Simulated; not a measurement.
# LiZrAu2 at 2 levels of theory: results, times and hardware

The system is a crystal of composition LiZrAu2. A relaxation of cell and atoms at the r²SCAN level (4 atoms, 12×12×12 k mesh) finished in 84 s, on 1 thread of an Arm Neoverse V1.

Starting cell: 4 atoms, space group Fm-3m, edges of 4.650 Å, angles of 60°, 17.77 Å³ per atom. Relaxations of cell and atoms, computed with an electronic-structure code. Settings: a 12×12×12 k mesh; no spin polarisation. Hardware for each run: 1 thread of an Arm Neoverse V1.
- PBE (plane waves to 420 eV with PAW): 47 s; relaxed volume 18.13 Å³/atom, no gap
- r²SCAN (plane waves to 500 eV with PAW): 84 s; relaxed volume 17.79 Å³/atom, no gap

No ratio is drawn from the two times, since the runs differ in settings.

The r²SCAN run was launched with `dft run input.yaml --threads 1 --pin off --max-ram 2560MiB --backend cpu --events-out ev --progress --plain --runs-dir out`.

Times are wall-clock times, each measured once on a shared host, where other jobs can slow it. The program was a development build of December 2026, and later builds may differ in speed. The results hold for the settings shown, and need not be converged.
